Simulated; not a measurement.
# What HF and r²SCAN cost for BSiNH4F

BSiNH4F (SMILES NB[SiH+]F) has 8 atoms, and is taken here with a charge of +1 and with spin multiplicity 1. A run at the r²SCAN-D4/def2-SVP level (80 basis functions) took 1.2 s, on 2 threads of an Arm Neoverse V2. Every run below took under ten seconds.

Neighbour distances include: Si–F 1.59 Å, B–Si 1.97 Å, B–N 1.36 Å, Si–H 1.46 Å. Single points, run with an electronic-structure code. Each one ran with 2 threads of an Arm Neoverse V2.
- r²SCAN-D4 (def2-SVP, 80 functions; no search from other starts): 1.2 s; energy −470.76190 hartree, HOMO–LUMO gap 3.90 eV
- HF (STO-3G, 28 functions): 0.10 s; energy −463.93678 hartree

No cost ratio is given, since the runs differ in settings.

The r²SCAN-D4/def2-SVP run was launched with `dft run input.yaml --threads 2 --pin off --max-ram 4350MiB --events-out events.jsonl --progress --plain --runs-dir runs`.

Each time is the wall time of a single run on a shared host, where other jobs can slow it. The program was a development build of December 2026, and later builds may differ in speed. Unless noted, its times include a search for a lower state from other starts. Results belong to these settings; their convergence is not shown here.
